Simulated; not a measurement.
How long does CCSD(T) take for C2BF?

C2BF has 4 atoms, and is taken here with a charge of −1 and with spin multiplicity 2. A run at the CCSD(T)/def2-SVPD level (83 basis functions) finished in 20 s, on 1 thread of an AMD EPYC (Zen 3). Every run below took under a minute.

Neighbour distances: B–F 1.36 Å, C–C 1.36 Å, B–C 1.48 Å. Single points, run with an electronic-structure code. Settings: unrestricted. Each one ran with 1 thread of an AMD EPYC (Zen 3).

Method   Basis                        Energy (hartree)  Correlation energy (hartree)  Wall time  Notes
PBE0     def2-TZVPD (151 functions)   −200.69521        –                             13 s       also forces
MP2      def2-TZVPPD (151 functions)  −200.49387        −0.63243                      9.9 s      4 frozen orbitals
CCSD(T)  def2-SVPD (83 functions)     −200.18777        −0.55846                      20 s       4 frozen orbitals

No ratio to PBE0/def2-TZVPD is drawn for MP2/def2-TZVPPD or CCSD(T)/def2-SVPD, since the runs differ in settings. The highest filled level lies above zero in at least one run, where the extra charge is then held only by the finite basis.

Another geometry was used too. Neighbour distances: B–F 1.41 Å, C–C 1.43 Å, B–C 1.48 to 1.52 Å. Single point, run with an electronic-structure code. Settings: def2-SVPD (83 functions); unrestricted; no search from other starts. r²SCAN-D4 took 5.4 s on 1 thread of an AMD EPYC (Zen 3). Result: energy −200.58785 hartree.

The highest filled level lies above zero in at least one run, where the extra charge is then held only by the finite basis.

The CCSD(T)/def2-SVPD run was launched with:
    dft run input.yaml --threads 1 --pin off --max-ram 2610MiB --events-out events.jsonl --progress --plain --runs-dir runs

Times are wall-clock times, each measured once on a host shared with other jobs, which makes it rough. The times of the program are those of a development build of December 2026. Unless noted, its times include a search for a lower state from other starts. Results belong to these settings; their convergence is not shown here.
